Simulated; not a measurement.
# What PBE and r²SCAN cost for ZrRh

The system is a crystal of composition ZrRh. A relaxation of cell and atoms at the r²SCAN level (8 atoms, 6×8×8 k mesh) needed 3.1 min, on 4 threads of an Arm Neoverse V2.

Starting cell: 8 atoms, space group Pnma, edges of 6.159, 4.470 and 5.266 Å, angles of 90°, 18.12 Å³ per atom. Relaxations of cell and atoms, computed with an electronic-structure code. Settings: a 6×8×8 k mesh; no spin polarisation.
- PBE (plane waves to 420 eV with PAW; also fields on a grid): 7.3 min on 1 thread of an Arm Neoverse V2; relaxed volume 18.32 Å³/atom, no gap
- r²SCAN (plane waves to 500 eV with PAW): 3.1 min on 4 threads of an Arm Neoverse V2; relaxed volume 18.09 Å³/atom, no gap

No ratio is drawn from the two times, since the runs differ in hardware and settings.

The r²SCAN run was launched with `dft run input.yaml --threads 4 --pin off --max-ram 8192MiB --backend cpu --events-out ev --progress --plain --runs-dir out`.

Times are wall-clock times, each measured once on a host shared with other jobs, which makes it rough. The times of the program are those of a development build of December 2026. The results hold for the settings shown, and need not be converged.
